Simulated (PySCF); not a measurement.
# C4F3: results and run times by method

C4F3 (SMILES [C-]#CC(F)=C(F)F) has 7 atoms, and is taken here with a charge of −1 and with spin multiplicity 1. An NMR calculation at the PBE0/pcSseg-1 level (119 basis functions) finished in 8.2 s in PySCF, on 1 thread of an Arm Neoverse V2. Every run below took under ten seconds.

Neighbour distances: C–F 1.36 to 1.40 Å, C–C 1.24 to 1.39 Å. NMR calculations with field gradients, run with PySCF 2.14.0 (with in-house routines). Settings: density fitting. Each one ran with 1 thread of an Arm Neoverse V2.

| Method | Basis | Mean C shielding (ppm) | HOMO–LUMO gap (eV) | Wall time | Notes |
| --- | --- | --- | --- | --- | --- |
| BLYP | def2-SVP (98 functions) | 40.3 | 3.81 | 7.6 s | also a triplet excitation |
| PBE0 | pcSseg-1 (119 functions) | 23.6 | 5.80 | 8.2 s | also fields on a grid |

No cost ratio is given, since the runs differ in settings.

Times are wall-clock times, each measured once on a shared host, where other jobs can slow it. The results hold for the settings shown, and need not be converged.
